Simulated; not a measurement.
# How long does CCSD(T) take for C4HF4NO?

C4HF4NO (SMILES Fc1ncc(C(F)(F)F)o1) has 11 atoms, and is taken here as neutral and with spin multiplicity 1. A run at the CCSD(T)/def2-SVP level (145 basis functions) needed 2.7 min, on 2 threads of an Intel Xeon at 2.5 GHz (Skylake/Cascade Lake). Every run below took under five minutes.

Neighbour distances include: C–F 1.31 to 1.35 Å, C–O 1.35 to 1.38 Å, C–N 1.30 to 1.39 Å, C–C 1.37 to 1.49 Å. Single points, run with an electronic-structure code. Hardware for each run: 2 threads of an Intel Xeon at 2.5 GHz (Skylake/Cascade Lake).

| Method | Basis | Energy (hartree) | Correlation energy (hartree) | Wall time | Notes |
| --- | --- | --- | --- | --- | --- |
| MP2 | def2-TZVPP (324 functions) | −681.40354 | −2.02444 | 48 s | 10 frozen orbitals |
| CCSD(T) | def2-SVP (145 functions) | −680.20148 | −1.64884 | 2.7 min | 10 frozen orbitals |

No cost ratio is given, since the runs differ in settings.

Another geometry was used too. Neighbour distances include: C–F 1.30 to 1.34 Å, C–O 1.33 to 1.36 Å, C–N 1.29 to 1.36 Å, C–C 1.36 to 1.49 Å. Single point, computed with an electronic-structure code. Settings: def2-SVP (145 functions); no search from other starts. r²SCAN-D4 took 7.8 s on 2 threads of an Intel Xeon at 2.5 GHz (Skylake/Cascade Lake). Result: energy −681.52671 hartree, HOMO–LUMO gap 5.29 eV.

The CCSD(T)/def2-SVP run was launched with `dft run input.yaml --threads 2 --pin off --max-ram 5220MiB --events-out events.jsonl --progress --plain --runs-dir runs`.

Each time is the wall time of a single run on a host shared with other jobs, which makes it rough. The times of the program are those of a development build of December 2026. Unless noted, its times include a search for a lower state from other starts. Results belong to these settings; their convergence is not shown here.
